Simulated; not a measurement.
How long does CCSD(T) take for RuO2?

RuO2 has 3 atoms, and is taken here as neutral and with spin multiplicity 1. A run at the CCSD(T)/def2-TZVPP level (118 basis functions) finished in 2.3 min, on 4 threads of an Arm Neoverse V2, building on an earlier run.

Neighbour distances: Ru–O 1.83 to 1.97 Å, O–O 1.34 Å. Single points, computed with an electronic-structure code. Settings: no search from other starts; core potential; started from an earlier run. Each run used 4 threads of an Arm Neoverse V2.

Method     Basis                       Energy (hartree)  Correlation energy (hartree)  HOMO–LUMO gap (eV)  Dipole (D)  Wall time  Notes
PBE-D4     def2-TZVP (102 functions)   −245.12439        –                             –                   2.76        0.70 s     also forces
r²SCAN-D4  def2-TZVP (102 functions)   −245.18878        –                             0.15                –           1.2 s
HSE06-D4   def2-TZVP (102 functions)   −245.03277        –                             1.54                –           1.0 s
PBE0-D4    def2-TZVP (102 functions)   −245.03933        –                             2.34                –           1.3 s
ωB97X-V    def2-TZVP (102 functions)   −245.10932        –                             7.32                –           6.0 s
CCSD(T)    def2-TZVPP (118 functions)  −244.74905        −1.07434                      –                   –           2.3 min    2 frozen orbitals

No ratio to PBE-D4/def2-TZVP is drawn for the higher levels, since the runs differ in settings. The T1 diagnostic reaches 0.088, so coupled cluster is less dependable here than usual.

The CCSD(T)/def2-TZVPP run was launched with:
    dft run in.yaml --threads 4 --pin off --events-out ev --progress --plain --max-ram 3916MiB

Times are wall-clock times, each measured once on a host shared with other jobs, which makes it rough. The times of the program are those of a development build of December 2026. Results belong to these settings; their convergence is not shown here.
